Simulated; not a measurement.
# Timings for C4H5N3S: r²SCAN, CCSD(T) and more

C4H5N3S (SMILES C=Nc1cc(=N)s[nH]1) has 13 atoms, and is taken here as neutral and with spin multiplicity 1. A run at the CCSD(T)/def2-SVP level (141 basis functions) needed 2.5 min, on 2 threads of an AMD EPYC (Zen 3).

Neighbour distances include: N–S 1.73 Å, C–S 1.80 Å, C–N 1.27 to 1.39 Å, C–C 1.36 to 1.45 Å. Single points, run with an electronic-structure code. Hardware for each run: 2 threads of an AMD EPYC (Zen 3).
- MP2 (def2-TZVPP, 329 functions; 12 frozen orbitals): 92 s; energy −716.71746 hartree, correlation energy −1.39591 hartree
- CCSD(T) (def2-SVP, 141 functions; 12 frozen orbitals): 2.5 min; energy −716.04035 hartree, correlation energy −1.22676 hartree

No ratio is drawn from the two times, since the runs differ in settings.

Another geometry was used too. Neighbour distances include: N–S 1.71 Å, C–S 1.78 Å, C–N 1.26 to 1.38 Å, C–C 1.36 to 1.43 Å. Single point, computed with an electronic-structure code. Settings: def2-SVP (141 functions); no search from other starts. r²SCAN-D4 took 9.0 s on 2 threads of an AMD EPYC (Zen 3). Result: energy −717.24895 hartree, HOMO–LUMO gap 2.20 eV.

The CCSD(T)/def2-SVP run was launched with `dft run input.yaml --threads 2 --pin off --max-ram 5220MiB --events-out events.jsonl --progress --plain --runs-dir runs`.

Times are wall-clock times, each measured once on a shared host, where other jobs can slow it. The program was a development build of December 2026, and later builds may differ in speed. Unless noted, its times include a search for a lower state from other starts. The results hold for the settings shown, and need not be converged.
